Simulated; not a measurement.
# Timings for C4H4BN3: r²SCAN, CCSD(T) and more

C4H4BN3 (SMILES Bc1cnc(C#N)[nH]1) has 12 atoms, and is taken here as neutral and with spin multiplicity 1. A run at the CCSD(T)/def2-SVP level (132 basis functions) took 31 s, on 2 threads of an Intel Xeon at 2.7 GHz.

Neighbour distances include: C–N 1.17 to 1.39 Å, C–C 1.42 to 1.43 Å, B–C 1.52 Å, N–H 1.02 Å. Single points, computed with an electronic-structure code. Each one ran with 2 threads of an Intel Xeon at 2.7 GHz.

| Method | Basis | Energy (hartree) | Correlation energy (hartree) | Wall time | Notes |
| --- | --- | --- | --- | --- | --- |
| MP2 | def2-TZVPP (304 functions) | −343.23055 | −1.30538 | 13 s | 8 frozen orbitals |
| CCSD(T) | def2-SVP (132 functions) | −342.69275 | −1.15227 | 31 s | 8 frozen orbitals |

No cost ratio is given, since the runs differ in settings.

Another geometry was used too. Neighbour distances include: C–N 1.15 to 1.37 Å, C–C 1.40 to 1.41 Å, B–C 1.52 Å, N–H 1.01 Å. Single point, run with an electronic-structure code. Settings: def2-SVP (132 functions); no search from other starts. r²SCAN-D4 took 3.3 s on 2 threads of an Intel Xeon at 2.7 GHz. Result: energy −343.45285 hartree, HOMO–LUMO gap 3.74 eV.

The CCSD(T)/def2-SVP run was launched with `dft run input.yaml --threads 2 --pin off --max-ram 5220MiB --events-out events.jsonl --progress --plain --runs-dir runs`.

Times are wall-clock times, each measured once on a shared host, where other jobs can slow it. The times of the program are those of a development build of December 2026. Unless noted, its times include a search for a lower state from other starts. The results hold for the settings shown, and need not be converged.
